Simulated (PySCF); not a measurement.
Timings for C16H16Eu: PBE, B3LYP and more

C16H16Eu has 33 atoms, and is taken here with a charge of −1 and with spin multiplicity 1. A run at the B3LYP level (337 basis functions) took 58 s in PySCF, on 8 threads of an Arm Neoverse V2, building on an earlier run. Every run below took under a minute.

Neighbour distances: Eu–C 2.72 Å, C–C 1.41 Å, C–H 1.09 Å. Single points with forces, computed with PySCF 2.14.0. Settings: Eu lcecp-1-SVP with ECP52, C def2-SVP, H def2-SVP (337 functions); density fitting; 6 f electrons in the core, outside the multiplicity; started from an earlier run. Each run used 8 threads of an Arm Neoverse V2.

Method  Energy (hartree)  HOMO–LUMO gap (eV)  Wall time
BLYP    −653.92565        2.41                42 s
PBE     −653.49799        2.47                39 s
HF      −649.61852        7.85                34 s
B3LYP   −654.29378        3.71                58 s

No ratio to PBE is drawn for B3LYP, because of a start from an earlier run. The highest filled level lies above zero in at least one run, where the extra charge is then held only by the finite basis.

The B3LYP run was launched with:
    OMP_NUM_THREADS=8 python run.py

Times are wall-clock times, each measured once on a shared host, where other jobs can slow it. Results belong to these settings; their convergence is not shown here.
